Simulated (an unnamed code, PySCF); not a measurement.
# How long does CCSD(T) take for C2H11NOSi2?

C2H11NOSi2 (SMILES CN(C)[SiH2]O[SiH3]) has 17 atoms, and is taken here as neutral and with spin multiplicity 1. A run at the CCSD(T)/def2-SVP level (147 basis functions) needed 28 s in the unnamed code, on 4 threads of an Arm Neoverse V1.

Neighbour distances include: Si–O 1.61 to 1.62 Å, Si–N 1.72 Å, C–N 1.44 Å, Si–H 1.46 to 1.47 Å. NMR calculations with field gradients, run with PySCF 2.14.0 (with in-house routines). Settings: pcSseg-1 (171 functions); density fitting. Each one ran with 1 thread of an Arm Neoverse V1.

| Method | Mean C shielding (ppm) | Mean H shielding (ppm) | HOMO–LUMO gap (eV) | Notes |
| --- | --- | --- | --- | --- |
| B97-D | 143.3 | 28.06 | 4.77 | also a triplet excitation and fields on a grid |
| CAM-B3LYP | 147.8 | 28.10 | 9.17 |  |
| PBE0 | 149.5 | 27.98 | 6.77 |  |

No ratio to B97-D is drawn for CAM-B3LYP or PBE0, since the runs differ in settings.

Another geometry was used too. Neighbour distances include: Si–O 1.66 to 1.67 Å, Si–N 1.72 Å, C–N 1.44 Å, Si–H 1.49 to 1.50 Å. Single points, computed with the unnamed code. Each one ran with 4 threads of an Arm Neoverse V1.

| Method | Basis | Energy (hartree) | Correlation energy (hartree) | Wall time | Notes |
| --- | --- | --- | --- | --- | --- |
| MP2 | def2-TZVPP (362 functions) | −790.58674 | −1.05120 | 9.9 s | 14 frozen orbitals |
| CCSD(T) | def2-SVP (147 functions) | −790.01567 | −0.94123 | 28 s | 14 frozen orbitals |

No cost ratio is given, since the runs differ in settings.

Neighbour distances at the start include: Si–O 1.68 Å, Si–N 1.82 Å, C–N 1.47 Å, Si–H 1.46 Å. Geometry optimisation, computed with the unnamed code. Settings: STO-3G (49 functions). r²SCAN took 2.5 min on 1 thread of an Arm Neoverse V1. Result: energy −782.27046 hartree, dipole 1.56 D.

The CCSD(T)/def2-SVP run was launched with `dft run input.yaml --threads 4 --pin off --max-ram 7830MiB --events-out events.jsonl --progress --plain --runs-dir runs`.

Times are wall-clock times, each measured once on a shared host, where other jobs can slow it. The times of the unnamed code are those of a development build of December 2026. Unless noted, its times include a search for a lower state from other starts. The results hold for the settings shown, and need not be converged.
